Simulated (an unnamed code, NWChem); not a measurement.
# What B3LYP cost for C2HF3

C2HF3 (SMILES [CH]C(F)(F)F) has 6 atoms, and is taken here as neutral and with spin multiplicity 3, which need not be its ground state. A run at the B3LYP/6-31G* level (77 basis functions) took 40 s in NWChem, on 1 thread of an Intel Xeon 6975P-C (Granite Rapids).

Neighbour distances: C–F 1.34 to 1.36 Å, C–C 1.45 Å, C–H 1.06 Å. Single points with forces, computed with NWChem 7.3.0. Settings: unrestricted. Each run used 1 thread of an Intel Xeon 6975P-C (Granite Rapids).
- HF (3-21G, 47 functions): 2.9 s; energy −372.51036 hartree
- B3LYP (6-31G*, 77 functions; Cartesian functions): 40 s; energy −376.18626 hartree, dipole 1.89 D

No cost ratio is given, since the runs differ in settings.

Another geometry was used too. Neighbour distances: C–F 1.31 to 1.44 Å, C–C 1.44 Å, C–H 1.10 Å. Single point, run with the unnamed code. Settings: def2-SVP (75 functions); unrestricted; no search from other starts; r²SCAN-D4. Result: energy −375.64908 hartree.

The B3LYP/6-31G* run was launched with `nwchem input.nw > input.out`.

Times are wall-clock times, each measured once on a shared host, where other jobs can slow it. Results belong to these settings; their convergence is not shown here.
